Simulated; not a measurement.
The cost of calculations on C3HCaF

C3HCaF has 6 atoms, and is taken here as neutral and with spin multiplicity 1. A run at the r²SCAN-D4/def2-SVP level (85 basis functions) needed 1.3 s, on 1 thread of an Intel Xeon 6975P-C (Granite Rapids). Every run below took under ten seconds.

Neighbour distances: Ca–F 1.87 Å, Ca–C 2.30 to 2.85 Å, C–C 1.26 to 1.31 Å, C–H 1.06 Å. Single points, computed with an electronic-structure code. Each run used 1 thread of an Intel Xeon 6975P-C (Granite Rapids).

Method     Basis                    Energy (hartree)  Wall time  Notes
r²SCAN-D4  def2-SVP (85 functions)  −891.82440        1.3 s      no search from other starts
HF         STO-3G (34 functions)    −880.41475        0.24 s

No ratio is drawn from the two times, since the runs differ in settings.

The r²SCAN-D4/def2-SVP run was launched with:
    dft run input.yaml --threads 1 --pin off --max-ram 2610MiB --events-out events.jsonl --progress --plain --runs-dir runs

Each time is the wall time of a single run on a shared host, where other jobs can slow it. The times of the program are those of a development build of December 2026. Unless noted, its times include a search for a lower state from other starts. The results hold for the settings shown, and need not be converged.
